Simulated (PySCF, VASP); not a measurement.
# The cost of calculations on GeNH4Cl

The system is GeNH4Cl in a periodic box.

Cell: 7 atoms, edges of 13.000, 12.000 and 13.000 Å, angles of 90°. Single points, computed with PySCF 2.14.0. Settings: Gaussian basis def2-svp (all-electron); a 1×1×1 k mesh; no spin polarisation; integrals read from an earlier run. Hardware for each run: 2 threads of an Arm Neoverse V1.
- RPA@PBE (15 frozen bands): correlation energy −3.213 eV/atom
- G₀W₀@PBE0 (15 frozen bands): gap 13.17 eV

The 13.17 eV of G₀W₀@PBE0 is a quasiparticle gap; its starting point has 8.47 eV.

The cell is the same as above. Single points with forces and stress, run with VASP 6.6.1. Settings: a 1×1×1 k mesh; no spin polarisation. Each one ran with 1 MPI rank on an Intel Xeon 6975P-C (Granite Rapids).
- PBE (plane waves to 520 eV with PAW (Cl, Ge_d, H, N)): 1.8 min; gap 5.46 eV, largest force 0.344 eV/Å
- r²SCAN-D3(BJ) (plane waves to 520 eV with PAW (Cl, Ge_d, H, N); also fields on a grid): 7.0 min; gap 6.16 eV, largest force 0.204 eV/Å
- HSE06-D4 (plane waves to 900 eV with PAW (Cl_h, Ge_h, H_h, N_h); PRECFOCK = Fast; also fields on a grid): 22 min; gap 6.87 eV, largest force 0.162 eV/Å

No ratio to PBE is drawn for r²SCAN-D3(BJ) or HSE06-D4, since the runs differ in settings. The gap is 0.70 eV wider with r²SCAN-D3(BJ) than with PBE. The time of HSE06-D4 includes a first step with PBE, which took 3.7 min.

The G₀W₀@PBE0 run was launched with `OMP_NUM_THREADS=2 python -u run.py > log`.

Times are wall-clock times, each measured once on a shared host, where other jobs can slow it. Gaps lie between the cell's highest filled and lowest empty level on the k mesh. Results belong to these settings; their convergence is not shown here.
